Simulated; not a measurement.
The cost of calculations on AlHOCl

AlHOCl has 4 atoms, and is taken here with a charge of −1 and with spin multiplicity 1. A run at the CCSD(T)/def2-TZVPPD level (156 basis functions) took 22 s, on 2 threads of an Arm Neoverse V1. Every run below took under a minute.

Neighbour distances: Al–Cl 2.20 Å, Al–O 1.63 Å, Al–H 1.61 Å. Single points, run with an electronic-structure code. Settings: def2-TZVPPD (156 functions). Each one ran with 2 threads of an Arm Neoverse V1.

Method     Energy (hartree)  Correlation energy (hartree)  HOMO–LUMO gap (eV)  Wall time  Notes
PBE-D4     −778.25742        –                             –                   1.9 s
r²SCAN-D4  −778.56396        –                             –                   4.1 s
B3LYP-D4   −778.70323        –                             –                   3.2 s
PBE0-D4    −778.30704        –                             5.06                2.9 s
ωB97M-V    −778.59745        –                             –                   8.5 s
CCSD(T)    −777.60796        −0.57535                      –                   22 s       11 frozen orbitals

With matching settings and hardware, r²SCAN-D4 took about 2.1 times as long as PBE-D4, ωB97M-V about 4.4 times and CCSD(T) about 11 times.

The CCSD(T) run was launched with:
    dft run in.yaml --threads 2 --pin off --events-out ev --progress --plain --max-ram 4352MiB

Each time is the wall time of a single run on a shared host, where other jobs can slow it. The program was a development build of December 2026, and later builds may differ in speed. Unless noted, its times include a search for a lower state from other starts. Results belong to these settings; their convergence is not shown here.
